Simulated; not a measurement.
# What HF and r²SCAN cost for C4H7BCl2O

C4H7BCl2O (SMILES COC1CC1B(Cl)Cl) has 15 atoms, and is taken here as neutral and with spin multiplicity 1. A run at the r²SCAN-D4/def2-SVP level (155 basis functions) needed 2.5 s, on 4 threads of an Arm Neoverse V1.

Neighbour distances include: B–Cl 1.71 to 1.72 Å, C–O 1.39 to 1.41 Å, C–C 1.49 to 1.52 Å, B–C 1.56 Å. Single points, run with an electronic-structure code. Each one ran with 4 threads of an Arm Neoverse V1.

| Method | Basis | Energy (hartree) | Wall time | Notes |
| --- | --- | --- | --- | --- |
| r²SCAN-D4 | def2-SVP (155 functions) | −1176.48062 | 2.5 s | no search from other starts |
| HF | STO-3G (55 functions) | −1161.13673 | 0.24 s |  |

No cost ratio is given, since the runs differ in settings.

The r²SCAN-D4/def2-SVP run was launched with `dft run input.yaml --threads 4 --pin off --max-ram 7830MiB --events-out events.jsonl --progress --plain --runs-dir runs`.

Times are wall-clock times, each measured once on a shared host, where other jobs can slow it. The program was a development build of December 2026, and later builds may differ in speed. Unless noted, its times include a search for a lower state from other starts. The results hold for the settings shown, and need not be converged.
